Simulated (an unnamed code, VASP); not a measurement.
# The cost of calculations on LiHf2Sb3

The system is a crystal of composition LiHf2Sb3. A relaxation of cell and atoms at the r²SCAN+rVV10 level (6 atoms, 6×6×2 k mesh) finished in 2.7 min in the unnamed code, on 2 threads of an AMD EPYC 7R13 (Zen 3).

Starting cell: 6 atoms, space group P3m1, edges of 3.979, 3.979 and 13.085 Å, angles of 90°, 90° and 120°, 29.90 Å³ per atom. Relaxation of cell and atoms, run with the unnamed code. Settings: plane waves to 500 eV with PAW; a 6×6×2 k mesh; no spin polarisation. r²SCAN+rVV10 took 2.7 min on 2 threads of an AMD EPYC 7R13 (Zen 3). Result: relaxed volume 31.46 Å³/atom, no gap.

The cell is the same as at the start above. Single point with forces and stress, computed with VASP 6.6.1. Settings: plane waves to 750 eV with PAW (Hf_pv, Li_sv, Sb); a 6×6×2 k mesh; no spin polarisation; PBEsol. Result: no gap, pressure 0.0 GPa, largest force 0.020 eV/Å.

The r²SCAN+rVV10 run was launched with `dft run input.yaml --threads 2 --pin off --max-ram 2211MiB --backend cpu --events-out ev --progress --plain --runs-dir out`.

Each time is the wall time of a single run on a host shared with other jobs, which makes it rough. The unnamed code was a development build of December 2026, and later builds may differ in speed. Results belong to these settings; their convergence is not shown here.
